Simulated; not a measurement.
Timings for C10H10O2Ru: PBE and PBE0

C10H10O2Ru has 23 atoms, and is taken here with a charge of +1 and with spin multiplicity 2. A run at the PBE0-D4/def2-TZVP level (472 basis functions) needed 2.9 s, on one NVIDIA H100 GPU and 2 threads of an AMD EPYC 7R13 (Zen 3), building on an earlier run. Every run below took under ten seconds.

Neighbour distances: Ru–C 1.89 to 2.69 Å, C–O 1.16 Å, C–C 1.40 to 1.45 Å, C–H 1.10 Å. Single points, computed with an electronic-structure code. Settings: def2-TZVP (472 functions); unrestricted; no search from other starts; density fitting; core potential; started from an earlier run. Each run used one NVIDIA H100 GPU and 2 threads of an AMD EPYC 7R13 (Zen 3).

Method   Energy (hartree)  Wall time
PBE-D4   −631.86863        3.0 s
PBE0-D4  −631.82779        2.9 s

No ratio is drawn from the two times, because of a start from an earlier run.

The PBE0-D4 run was launched with:
    dft run in.yaml --threads 2 --pin off --events-out ev --progress --plain --max-ram 22528MiB --backend cuda --devices 0, --max-vram 18GiB

Each time is the wall time of a single run on a host shared with other jobs, which makes it rough. Other jobs may have used the GPU too. The times of the program are those of a development build of December 2026. Results belong to these settings; their convergence is not shown here.
